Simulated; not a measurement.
# C2H6AlLi at 2 levels of theory: results, times and hardware

C2H6AlLi (SMILES [Li][AlH][CH2]C) has 10 atoms, and is taken here as neutral and with spin multiplicity 3, which need not be its ground state. A run at the PBE0/def2-TZVPD level (188 basis functions) took 18 s, on 2 threads of an Arm Neoverse V2. Every run below took under a minute.

Neighbour distances include: Al–C 2.00 Å, Li–Al 2.68 Å, C–C 1.53 Å, Al–H 1.63 Å. Single point, run with an electronic-structure code. Settings: def2-TZVPD (188 functions); unrestricted. PBE0 took 18 s on 2 threads of an Arm Neoverse V2. Result: energy −329.48317 hartree.

Another geometry was used too. Neighbour distances include: Al–C 2.04 Å, Li–Al 2.49 Å, C–C 1.54 Å, Al–H 1.61 Å. Single point, computed with an electronic-structure code. Settings: def2-SVP (85 functions); unrestricted; no search from other starts. r²SCAN-D4 took 3.3 s on 2 threads of an Arm Neoverse V2. Result: energy −329.45099 hartree.

The PBE0/def2-TZVPD run was launched with `dft run input.yaml --threads 2 --pin off --max-ram 4350MiB --events-out events.jsonl --progress --plain --runs-dir runs`.

Times are wall-clock times, each measured once on a shared host, where other jobs can slow it. The program was a development build of December 2026, and later builds may differ in speed. Unless noted, its times include a search for a lower state from other starts. The results hold for the settings shown, and need not be converged.
